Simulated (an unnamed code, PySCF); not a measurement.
# C2H7OSi: results and run times by method

C2H7OSi (SMILES CCO[SiH2]) has 11 atoms, and is taken here as neutral and with spin multiplicity 2.

Neighbour distances include: Si–O 1.62 Å, C–O 1.41 Å, C–C 1.52 Å, Si–H 1.46 Å. Single points, computed with the unnamed code. Settings: unrestricted. Hardware for each run: 2 threads of an Arm Neoverse V1.

| Method | Basis | Energy (hartree) | Wall time | Notes |
| --- | --- | --- | --- | --- |
| r²SCAN-D4 | def2-SVP (95 functions) | −444.78166 | 2.8 s | no search from other starts |
| HF | STO-3G (31 functions) | −438.28714 | 0.16 s |  |

No cost ratio is given, since the runs differ in settings.

Another geometry was used too. Neighbour distances include: Si–O 1.67 Å, C–O 1.41 Å, C–C 1.51 Å, Si–H 1.49 to 1.51 Å. Single point, computed with PySCF 2.14.0 (with in-house routines). Settings: def2-TZVP (172 functions); unrestricted; density fitting; ωB97X-D3(BJ). Result: energy −445.26840 hartree, dipole 1.17 D.

The r²SCAN-D4/def2-SVP run was launched with `dft run input.yaml --threads 2 --pin off --max-ram 4350MiB --events-out events.jsonl --progress --plain --runs-dir runs`.

Each time is the wall time of a single run on a shared host, where other jobs can slow it. The times of the unnamed code are those of a development build of December 2026. Unless noted, its times include a search for a lower state from other starts. The results hold for the settings shown, and need not be converged.
